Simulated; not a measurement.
# The cost of calculations on C2H11PSi3

C2H11PSi3 (SMILES C=C[SiH2]P([SiH3])[SiH3]) has 17 atoms, and is taken here as neutral and with spin multiplicity 1. A run at the CCSD(T)/def2-SVP level (155 basis functions) took 25 s, on 4 threads of an Arm Neoverse V1. Every run below took under a minute.

Neighbour distances include: Si–P 2.26 Å, Si–C 1.87 Å, C–C 1.34 Å, Si–H 1.49 to 1.50 Å. Single points, run with an electronic-structure code. Each run used 4 threads of an Arm Neoverse V1.

| Method | Basis | Energy (hartree) | Correlation energy (hartree) | Wall time | Notes |
| --- | --- | --- | --- | --- | --- |
| MP2 | def2-TZVPP (384 functions) | −1290.61090 | −0.86474 | 14 s | 22 frozen orbitals |
| CCSD(T) | def2-SVP (155 functions) | −1290.05005 | −0.81623 | 25 s | 22 frozen orbitals |

No cost ratio is given, since the runs differ in settings.

Another geometry was used too. Neighbour distances include: Si–P 2.22 to 2.23 Å, Si–C 1.88 Å, C–C 1.32 Å, Si–H 1.46 to 1.47 Å. Single point, run with an electronic-structure code. Settings: def2-SVP (155 functions); no search from other starts. r²SCAN-D4 took 2.4 s on 4 threads of an Arm Neoverse V1. Result: energy −1292.05596 hartree.

The CCSD(T)/def2-SVP run was launched with `dft run input.yaml --threads 4 --pin off --max-ram 7830MiB --events-out events.jsonl --progress --plain --runs-dir runs`.

Times are wall-clock times, each measured once on a shared host, where other jobs can slow it. The times of the program are those of a development build of December 2026. Unless noted, its times include a search for a lower state from other starts. The results hold for the settings shown, and need not be converged.
